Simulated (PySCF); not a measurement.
Timings for C2H9NO2Si2: PBE and PBE0

C2H9NO2Si2 (SMILES COC(=O)[SiH2][SiH2]N) has 16 atoms, and is taken here as neutral and with spin multiplicity 1. An NMR calculation at the PBE0/pcSseg-1 level (178 basis functions) needed 40 s in PySCF, on 1 thread of an Arm Neoverse N1.

Neighbour distances include: Si–Si 2.35 Å, Si–N 1.74 Å, Si–C 1.93 Å, C–O 1.20 to 1.42 Å. NMR calculations, computed with PySCF 2.14.0 (with in-house routines). Settings: pcSseg-1 (178 functions); density fitting. Hardware for each run: 1 thread of an Arm Neoverse N1.

Method  Mean C shielding (ppm)  Mean H shielding (ppm)  HOMO–LUMO gap (eV)  Wall time  Notes
PBE     64.3                    27.98                   4.40                51 s
PBE0    65.4                    28.04                   6.69                40 s       continuum solvent, cyclohexane

No ratio is drawn from the two times, since the runs differ in settings.

Times are wall-clock times, each measured once on a shared host, where other jobs can slow it. The results hold for the settings shown, and need not be converged.
